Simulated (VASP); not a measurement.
# What LDA and r²SCAN cost for Rb2NbF6

The system is a crystal of composition Rb2NbF6. A run at the r²SCAN level (9 atoms, 5×5×5 k mesh) finished in 7.2 min in VASP, with 1 MPI rank on an Intel Xeon.

Starting cell: 9 atoms, space group Fm-3m, edges of 6.041 Å, angles of 60°, 17.32 Å³ per atom. Relaxations of cell and atoms, computed with VASP 6.6.1. Settings: plane waves to 600 eV with PAW (F, Nb_sv, Rb_sv); a 5×5×5 k mesh; no spin polarisation.

| Method | Relaxed volume (Å³/atom) | Gap (eV) | Wall time | Hardware |
| --- | --- | --- | --- | --- |
| LDA | 16.13 | none | 6.4 min | 1 MPI rank, AMD EPYC 9R45 (Zen 5) |
| PBEsol | 18.33 | none | 12 min | 1 MPI rank, Intel Xeon |

No ratio is drawn from the two times, since the runs differ in hardware and settings.

Another cell: 9 atoms, space group Fm-3m, edges of 6.103 Å, angles of 60°, 17.86 Å³ per atom. Single point with forces, stress and fields on a grid, computed with VASP 6.6.1. Settings: plane waves to 660 eV with PAW (F, Nb_sv, Rb_sv); a 5×5×5 k mesh; no spin polarisation. r²SCAN took 7.2 min with 1 MPI rank on an Intel Xeon. Result: no gap, pressure 0.6 GPa, largest force 0.118 eV/Å.

The time of r²SCAN includes a first step with PBE, which took 1.7 min.

Each step of the r²SCAN run was launched with `mpirun -np 1 vasp_std > vasp.out`.

Each time is the wall time of a single run on a host shared with other jobs, which makes it rough. The results hold for the settings shown, and need not be converged.
